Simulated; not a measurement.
BPHF: results and run times by method

BPHF has 4 atoms, and is taken here as neutral and with spin multiplicity 3, which need not be its ground state. A run at the CCSD(T)/def2-TZVPP level (118 basis functions) took 36 s, on 1 thread of an AMD EPYC (Zen 3). Every run below took under a minute.

Neighbour distances: B–P 1.92 Å, B–F 1.32 Å, B–H 1.20 Å. Single points, computed with an electronic-structure code. Settings: unrestricted. Hardware for each run: 1 thread of an AMD EPYC (Zen 3).

Method   Basis                       Energy (hartree)  Correlation energy (hartree)  Dipole (D)  Wall time  Notes
PBE0     def2-TZVPD (129 functions)  −466.42604        –                             0.59        9.9 s      also forces
CCSD(T)  def2-TZVPP (118 functions)  −466.01029        −0.48483                      –           36 s       7 frozen orbitals

No cost ratio is given, since the runs differ in settings.

The CCSD(T)/def2-TZVPP run was launched with:
    dft run input.yaml --threads 1 --pin off --max-ram 2610MiB --events-out events.jsonl --progress --plain --runs-dir runs

Times are wall-clock times, each measured once on a shared host, where other jobs can slow it. The times of the program are those of a development build of December 2026. Unless noted, its times include a search for a lower state from other starts. The results hold for the settings shown, and need not be converged.
